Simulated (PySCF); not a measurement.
# C5H4N2O: results and run times by method

C5H4N2O (SMILES O=Cc1cccnn1) has 12 atoms, and is taken here as neutral and with spin multiplicity 1. An NMR calculation at the PBE0/pcSseg-1 level (156 basis functions) needed 17 s in PySCF, on 1 thread of an Arm Neoverse V2. Every run below took under a minute.

Neighbour distances include: C–O 1.21 Å, N–N 1.33 Å, C–N 1.26 to 1.27 Å, C–C 1.37 to 1.50 Å. TDDFT calculation with polarisability and fields on a grid, run with PySCF 2.14.0 (with in-house routines). Settings: def2-SVPD (195 functions); density fitting. ωB97X-D (5 singlets and 2 triplets) took 26 s on 1 thread of an Arm Neoverse V2. Result: lowest singlet excitation 3.65 eV, HOMO–LUMO gap 8.69 eV.

The geometry is the same as above. NMR calculation with field gradients and fields on a grid, computed with PySCF 2.14.0 (with in-house routines). Settings: pcSseg-1 (156 functions); density fitting. PBE0 took 17 s on 1 thread of an Arm Neoverse V2. Result: mean C shielding 28.2 ppm, mean H shielding 21.51 ppm, HOMO–LUMO gap 5.07 eV.

Times are wall-clock times, each measured once on a shared host, where other jobs can slow it. Results belong to these settings; their convergence is not shown here.
